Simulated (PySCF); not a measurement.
# C5H7F3GeS: results and run times by method

C5H7F3GeS (SMILES FC(F)(F)SC1=C[CH2][GeH2][CH2]1) has 17 atoms, and is taken here as neutral and with spin multiplicity 1. An NMR calculation at the PBE0/pcSseg-1 level (236 basis functions) needed 96 s in PySCF, on 1 thread of an Arm Neoverse N1.

Neighbour distances include: Ge–C 1.97 to 1.98 Å, C–S 1.78 to 1.81 Å, C–F 1.33 Å, C–C 1.35 to 1.50 Å. NMR calculations, run with PySCF 2.14.0 (with in-house routines). Settings: pcSseg-1 (236 functions); density fitting. Each run used 1 thread of an Arm Neoverse N1.

| Method | Mean C shielding (ppm) | Mean H shielding (ppm) | HOMO–LUMO gap (eV) | Wall time | Notes |
| --- | --- | --- | --- | --- | --- |
| CAM-B3LYP | 85.0 | 27.95 | 9.29 | 2.2 min |  |
| PBE0 | 88.1 | 27.71 | 6.88 | 96 s | continuum solvent, methanol |

No ratio is drawn from the two times, since the runs differ in settings.

Times are wall-clock times, each measured once on a shared host, where other jobs can slow it. The results hold for the settings shown, and need not be converged.
